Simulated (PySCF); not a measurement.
# How long does PBE0 take for C7H16Si2?

C7H16Si2 has 25 atoms, and is taken here as neutral and with spin multiplicity 1. An NMR calculation at the PBE0/pcSseg-1 level (247 basis functions) needed 77 s in PySCF, on 1 thread of an Arm Neoverse V1.

Neighbour distances include: Si–Si 2.64 Å, Si–C 1.88 to 1.91 Å, C–C 1.53 to 1.55 Å, Si–H 1.50 Å. NMR calculations, run with PySCF 2.14.0 (with in-house routines). Settings: pcSseg-1 (247 functions); density fitting. Each one ran with 1 thread of an Arm Neoverse V1.
- PBE0 (continuum solvent, chloroform): 77 s; mean C shielding 166.6 ppm, mean H shielding 29.40 ppm, HOMO–LUMO gap 7.84 eV
- mPW1PW91: 66 s; mean C shielding 165.4 ppm, mean H shielding 29.50 ppm, HOMO–LUMO gap 7.92 eV

No ratio is drawn from the two times, since the runs differ in settings.

Each time is the wall time of a single run on a host shared with other jobs, which makes it rough. The results hold for the settings shown, and need not be converged.
